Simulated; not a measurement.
# Cd2O: results and run times by method

The system is a periodic cell of composition Cd2O. A run at the r²SCAN level (3 atoms, 12×12×8 k mesh) needed 30 s, on 1 thread of an Intel Xeon Platinum 8488C (Sapphire Rapids). Every run below took under a minute.

Cell: 3 atoms, edges of 3.362, 3.362 and 5.153 Å, angles of 90.1°, 90.1° and 59.8°, 16.79 Å³ per atom. Single points with forces and stress, computed with an electronic-structure code. Settings: a 12×12×8 k mesh; no spin polarisation. Each one ran with 1 thread of an Intel Xeon Platinum 8488C (Sapphire Rapids).
- PBE (plane waves to 420 eV with PAW; also bands on a path, DOS, Bader charges and populations): 49 s; no gap, pressure 0.0 GPa, largest force 0.001 eV/Å
- r²SCAN (plane waves to 500 eV with PAW): 30 s; no gap, pressure −3.7 GPa, largest force 0.135 eV/Å

No cost ratio is given, since the runs differ in settings.

The r²SCAN run was launched with `dft run input.yaml --threads 1 --pin off --max-ram 2560MiB --backend cpu --events-out ev --progress --plain --runs-dir out`.

Each time is the wall time of a single run on a host shared with other jobs, which makes it rough. The program was a development build of December 2026, and later builds may differ in speed. The results hold for the settings shown, and need not be converged.
